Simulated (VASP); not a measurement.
# How long does r²SCAN take for Li2AlO?

The system is a periodic cell of composition Li2AlO. A run at the r²SCAN level (4 atoms, 10×10×12 k mesh) finished in 29 min in VASP, with 1 MPI rank on an Intel Xeon.

Cell: 4 atoms, edges of 5.126, 5.126 and 2.912 Å, angles of 106.3°, 106.3° and 44.4°, 12.76 Å³ per atom. Single points with forces and stress, run with VASP 6.6.1. Settings: a 10×10×12 k mesh; no spin polarisation. Hardware for each run: 1 MPI rank on an Intel Xeon.

| Method | Basis | Gap (eV) | Pressure (GPa) | Largest force (eV/Å) | Wall time |
| --- | --- | --- | --- | --- | --- |
| PBE | PAW (Al, Li_sv, O), 750 eV | none | −0.2 | 0.003 | 5.0 min |
| r²SCAN | PAW (Al, Li_sv, O), 830 eV | none | −2.0 | 0.163 | 29 min |

No ratio is drawn from the two times, since the runs differ in settings. The time of r²SCAN includes a first step with PBE, which took 5.6 min.

Each step of the r²SCAN run was launched with `mpirun -np 1 vasp_std > vasp.out`.

Each time is the wall time of a single run on a shared host, where other jobs can slow it. Results belong to these settings; their convergence is not shown here.
